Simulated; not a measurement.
GaSiH3: results and run times by method

GaSiH3 has 5 atoms, and is taken here as neutral and with spin multiplicity 1. A run at the CCSDTQ/cc-pVDZ level (60 basis functions) needed 19 s, on one NVIDIA H100 GPU and 2 threads of an AMD EPYC 7R13 (Zen 3). Every run below took under a minute.

Neighbour distances: Ga–Si 2.26 Å, Ga–H 1.58 Å, Si–H 1.60 Å. Single points, computed with an electronic-structure code.

Method    Basis                    Energy (hartree)  Correlation energy (hartree)  HOMO–LUMO gap (eV)  Wall time  Hardware                                            Notes
PBE       cc-pVTZ (119 functions)  −2215.69340       –                             3.80                1.3 s      1 thread, AMD EPYC 7R13 (Zen 3)
r²SCAN    cc-pVTZ (119 functions)  −2216.09667       –                             –                   3.2 s      1 thread, AMD EPYC 7R13 (Zen 3)
HF        cc-pVTZ (119 functions)  −2213.90152       –                             –                   4.8 s      1 thread, AMD EPYC 7R13 (Zen 3)                     unrestricted
B3LYP     cc-pVTZ (119 functions)  −2216.21078       –                             –                   1.9 s      1 thread, AMD EPYC 7R13 (Zen 3)
PBE0      cc-pVTZ (119 functions)  −2215.75890       –                             5.40                1.9 s      1 thread, AMD EPYC 7R13 (Zen 3)
ωB97M-V   cc-pVTZ (119 functions)  −2216.00070       –                             8.99                7.0 s      1 thread, AMD EPYC 7R13 (Zen 3)
B2PLYP    cc-pVTZ (119 functions)  −2215.59348       –                             –                   3.2 s      1 thread, AMD EPYC 7R13 (Zen 3)                     19 frozen orbitals
RPA@PBE   cc-pVTZ (119 functions)  −2214.26961       −0.40565                      –                   2.5 s      1 thread, AMD EPYC 7R13 (Zen 3)                     19 frozen orbitals
CCSD(T)   cc-pVTZ (119 functions)  −2214.14663       −0.24508                      –                   3.2 s      1 thread, AMD EPYC 7R13 (Zen 3)                     19 frozen orbitals
BCCD(T)   cc-pVTZ (119 functions)  −2214.14669       −0.24515                      –                   4.0 s      1 thread, AMD EPYC 7R13 (Zen 3)                     19 frozen orbitals
CCSDT(Q)  cc-pVTZ (119 functions)  −2214.14865       −0.24710                      –                   4.0 s      1 × NVIDIA H100 + 2 threads, AMD EPYC 7R13 (Zen 3)  19 frozen orbitals
CCSDTQ    cc-pVDZ (60 functions)   −2214.02834       −0.21090                      –                   19 s       1 × NVIDIA H100 + 2 threads, AMD EPYC 7R13 (Zen 3)  19 frozen orbitals

At the same numerical settings on the same kind of machine, B2PLYP/cc-pVTZ took about 2.4 times as long as PBE/cc-pVTZ, RPA@PBE/cc-pVTZ about 1.8 times and CCSD(T)/cc-pVTZ about 2.4 times. No ratio to PBE/cc-pVTZ is drawn for CCSDT(Q)/cc-pVTZ or CCSDTQ/cc-pVDZ, since the runs differ in hardware or settings. CCSDT(Q)/cc-pVTZ lies 2.02 millihartree below CCSD(T)/cc-pVTZ.

The CCSDTQ/cc-pVDZ run was launched with:
    dft run in.yaml --threads 2 --pin off --events-out ev --progress --plain --max-ram 24576MiB --backend cuda --devices 0, --max-vram 18GiB

Each time is the wall time of a single run on a host shared with other jobs, which makes it rough. Other jobs may have used the GPU too. The program was a development build of December 2026, and later builds may differ in speed. Unless noted, its times include a search for a lower state from other starts. The results hold for the settings shown, and need not be converged.
